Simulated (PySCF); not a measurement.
# C6H6Sm: results and run times by method

C6H6Sm has 13 atoms, and is taken here with a charge of +2 and with spin multiplicity 1. A run at the ωB97X level (145 basis functions) needed 19 s in PySCF, on 4 threads of an Intel Xeon at 2.7 GHz, building on an earlier run. Every run below took under a minute.

Neighbour distances: Sm–C 2.99 Å, C–C 1.41 Å, C–H 1.10 Å. Single points with forces, run with PySCF 2.14.0. Settings: Sm lcecp-0-SVP with ECP52, C def2-SVP, H def2-SVP (145 functions); density fitting; 6 f electrons in the core, outside the multiplicity; started from an earlier run. Each run used 4 threads of an Intel Xeon at 2.7 GHz.

| Method | Energy (hartree) | HOMO–LUMO gap (eV) | Wall time |
| --- | --- | --- | --- |
| revPBE | −260.36371 | 4.55 | 18 s |
| ωB97X | −260.34054 | 10.55 | 19 s |

No cost ratio is given, because of a start from an earlier run.

The ωB97X run was launched with `OMP_NUM_THREADS=4 python run.py`.

Each time is the wall time of a single run on a shared host, where other jobs can slow it. Results belong to these settings; their convergence is not shown here.
